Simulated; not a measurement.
The cost of calculations on WCd15Si16P32

The system is a supercell of composition WCd15Si16P32 with a charge of +1 per cell. A run at the HSE06 level (64 atoms, 1×1×1 shifted k mesh) needed 71 s, on one NVIDIA GB300 GPU and 8 threads of an Arm Neoverse V2. Every run below took under five minutes.

Cell: 64 atoms, edges of 11.289, 11.289 and 10.501 Å, angles of 90°, 20.91 Å³ per atom. Single point with forces, populations and analysis of states, run with an electronic-structure code. Settings: plane waves to 420 eV with PAW; a 1×1×1 shifted k mesh; spin-polarised; symmetry off. HSE06 took 71 s on one NVIDIA GB300 GPU and 8 threads of an Arm Neoverse V2. Result: largest force 0.457 eV/Å.

At one k point in this cell, the results of HSE06 may be off.

Starting cell: 64 atoms, edges of 11.289, 11.289 and 10.501 Å, angles of 90°, 20.91 Å³ per atom. Its atoms' positions may differ from those above. Relaxation of the atoms, computed with an electronic-structure code. Further output: populations. Settings: plane waves to 420 eV with PAW; a 1×1×1 shifted k mesh; spin-polarised; symmetry off. PBEsol took 17 s on one NVIDIA GB300 GPU and 8 threads of an Arm Neoverse V2. Result: gap 0.16 eV, net moment 1.00 μB.

The HSE06 run was launched with:
    dft run in.yaml --threads 8 --pin off --max-ram 118750MiB --runs-dir r --events-out ev --progress --plain --backend cuda --devices 0,

Each time is the wall time of a single run on a host shared with other jobs, which makes it rough. Other jobs may have used the GPU too. The times of the program are those of a development build of December 2026. With spin, its times can include a search for a lower state. Gaps lie between the cell's highest filled and lowest empty level on the k mesh. The results hold for the settings shown, and need not be converged.
